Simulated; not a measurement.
# What PBE and CCSD(T) cost for Sc2N2

Sc2N2 has 4 atoms, and is taken here as neutral and with spin multiplicity 1. A run at the CCSD(T)/def2-TZVPP level (190 basis functions) finished in 24 s, on 4 threads of an Arm Neoverse V2, building on an earlier run. Every run below took under a minute.

Neighbour distances: Sc–Sc 2.70 Å, Sc–N 1.87 Å. Single points, computed with an electronic-structure code. Settings: no search from other starts. Each run used 4 threads of an Arm Neoverse V2.

| Method | Basis | Energy (hartree) | Correlation energy (hartree) | HOMO–LUMO gap (eV) | Wall time | Notes |
| --- | --- | --- | --- | --- | --- | --- |
| LDA | def2-TZVP (152 functions) | −1626.27091 | – | 1.58 | 0.85 s | started from an earlier run |
| PBE-D4 | def2-TZVP (152 functions) | −1630.43855 | – | 1.47 | 1.4 s | started from an earlier run |
| r²SCAN-D4 | def2-TZVP (152 functions) | −1630.86008 | – | 1.97 | 3.3 s | started from an earlier run |
| HF | 6-31G (72 functions) | −1628.21608 | – | 6.42 | 0.50 s |  |
| BHLYP-D4 | def2-TZVP (152 functions) | −1630.84606 | – | 4.32 | 2.0 s | started from an earlier run |
| PBE0-D4 | def2-TZVP (152 functions) | −1630.46224 | – | 3.04 | 2.2 s | started from an earlier run |
| r²SCANh-D4 | def2-TZVP (152 functions) | −1630.82852 | – | 2.54 | 3.9 s | started from an earlier run |
| MP2 | def2-TZVP (152 functions) | −1629.44646 | −1.04917 | – | 1.6 s | 12 frozen orbitals; started from an earlier run |
| RPA@PBE | def2-TZVP (152 functions) | −1629.82909 | −1.53320 | – | 3.2 s | 12 frozen orbitals; started from an earlier run |
| CCSD(T) | def2-TZVPP (190 functions) | −1629.51768 | −1.11426 | – | 24 s | 12 frozen orbitals; started from an earlier run |

No ratio to PBE-D4/def2-TZVP is drawn for the higher levels, because of different settings or a start from an earlier run.

The CCSD(T)/def2-TZVPP run was launched with `dft run in.yaml --threads 4 --pin off --events-out ev --progress --plain --max-ram 3916MiB`.

Each time is the wall time of a single run on a host shared with other jobs, which makes it rough. The times of the program are those of a development build of December 2026. Results belong to these settings; their convergence is not shown here.
